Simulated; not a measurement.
# How long does r²SCAN take for C5H3FN2S?

C5H3FN2S (SMILES CC#Cc1snnc1F) has 12 atoms, and is taken here as neutral and with spin multiplicity 1. A run at the r²SCAN-D4/def2-SVP level (145 basis functions) needed 2.6 s, on 4 threads of an Arm Neoverse V1. Every run below took under ten seconds.

Neighbour distances include: N–S 1.66 Å, C–S 1.72 Å, C–F 1.33 Å, N–N 1.26 Å. Single points, run with an electronic-structure code. Hardware for each run: 4 threads of an Arm Neoverse V1.
- r²SCAN-D4 (def2-SVP, 145 functions; no search from other starts): 2.6 s; energy −799.10365 hartree
- HF (STO-3G, 52 functions): 0.43 s; energy −787.34158 hartree

No ratio is drawn from the two times, since the runs differ in settings.

The r²SCAN-D4/def2-SVP run was launched with `dft run input.yaml --threads 4 --pin off --max-ram 7830MiB --events-out events.jsonl --progress --plain --runs-dir runs`.

Times are wall-clock times, each measured once on a shared host, where other jobs can slow it. The times of the program are those of a development build of December 2026. Unless noted, its times include a search for a lower state from other starts. The results hold for the settings shown, and need not be converged.
